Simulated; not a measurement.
# What HF and r²SCAN cost for SnSi2H4

SnSi2H4 (SMILES [SiH2]=[Sn]=[SiH2]) has 7 atoms, and is taken here as neutral and with spin multiplicity 1. A run at the r²SCAN-D4/def2-SVP level (82 basis functions) took 3.9 s, on 1 thread of an Arm Neoverse N1.

Neighbour distances: Sn–Si 2.44 Å, Si–H 1.47 Å. Single points, computed with an electronic-structure code. Each run used 1 thread of an Arm Neoverse N1.

| Method | Basis | Energy (hartree) | HOMO–LUMO gap (eV) | Wall time | Notes |
| --- | --- | --- | --- | --- | --- |
| r²SCAN-D4 | def2-SVP (82 functions) | −795.45767 | 1.61 | 3.9 s | no search from other starts; core potential |
| HF | STO-3G (49 functions) | −6536.67401 | – | 1.2 s |  |

No ratio is drawn from the two times, since the runs differ in settings.

The r²SCAN-D4/def2-SVP run was launched with `dft run input.yaml --threads 1 --pin off --max-ram 2610MiB --events-out events.jsonl --progress --plain --runs-dir runs`.

Each time is the wall time of a single run on a shared host, where other jobs can slow it. The times of the program are those of a development build of December 2026. Unless noted, its times include a search for a lower state from other starts. The results hold for the settings shown, and need not be converged.
